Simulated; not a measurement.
# W20N2: results and run times by method

The system is a slab of composition W20N2. A run at the r²SCAN level (22 atoms, 5×5×1 k mesh) took 6.5 s, on one NVIDIA H100 GPU and 2 threads of an AMD EPYC 7R13 (Zen 3). Every run below took under ten seconds.

Cell: 22 atoms, edges of 6.320, 6.320 and 22.820 Å, angles of 90°. Single points with forces, computed with an electronic-structure code. Settings: a 5×5×1 k mesh; no spin polarisation. Hardware for each run: one NVIDIA H100 GPU and 2 threads of an AMD EPYC 7R13 (Zen 3).
- PBE (plane waves to 420 eV with PAW): 4.8 s; no gap, largest force 1.774 eV/Å
- PBEsol (plane waves to 420 eV with PAW): 4.9 s; no gap, largest force 1.717 eV/Å
- r²SCAN (plane waves to 500 eV with PAW): 6.5 s; no gap, largest force 1.894 eV/Å

No ratio to PBE is drawn for r²SCAN, since the runs differ in settings. The forces show that the atoms are well away from equilibrium.

Each time is the wall time of a single run on a host shared with other jobs, which makes it rough. Other jobs may have used the GPU too. The program was a development build of December 2026, and later builds may differ in speed. Results belong to these settings; their convergence is not shown here.
